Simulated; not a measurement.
# What HF and r²SCAN cost for CH6AlLiOSi

CH6AlLiOSi has 11 atoms, and is taken here as neutral and with spin multiplicity 1. A run at the r²SCAN-D4/def2-SVP level (103 basis functions) needed 1.7 s, on 2 threads of an Intel Xeon Platinum 8375C (Ice Lake).

Neighbour distances include: Al–Si 2.43 Å, Si–O 1.95 Å, Al–O 1.73 Å, Si–C 1.93 Å. Single points, computed with an electronic-structure code. Each run used 2 threads of an Intel Xeon Platinum 8375C (Ice Lake).

| Method | Basis | Energy (hartree) | Wall time | Notes |
| --- | --- | --- | --- | --- |
| r²SCAN-D4 | def2-SVP (103 functions) | −656.07292 | 1.7 s | no search from other starts |
| HF | STO-3G (39 functions) | −646.75085 | 0.20 s |  |

No cost ratio is given, since the runs differ in settings.

The r²SCAN-D4/def2-SVP run was launched with `dft run input.yaml --threads 2 --pin off --max-ram 4350MiB --events-out events.jsonl --progress --plain --runs-dir runs`.

Each time is the wall time of a single run on a host shared with other jobs, which makes it rough. The times of the program are those of a development build of December 2026. Unless noted, its times include a search for a lower state from other starts. The results hold for the settings shown, and need not be converged.
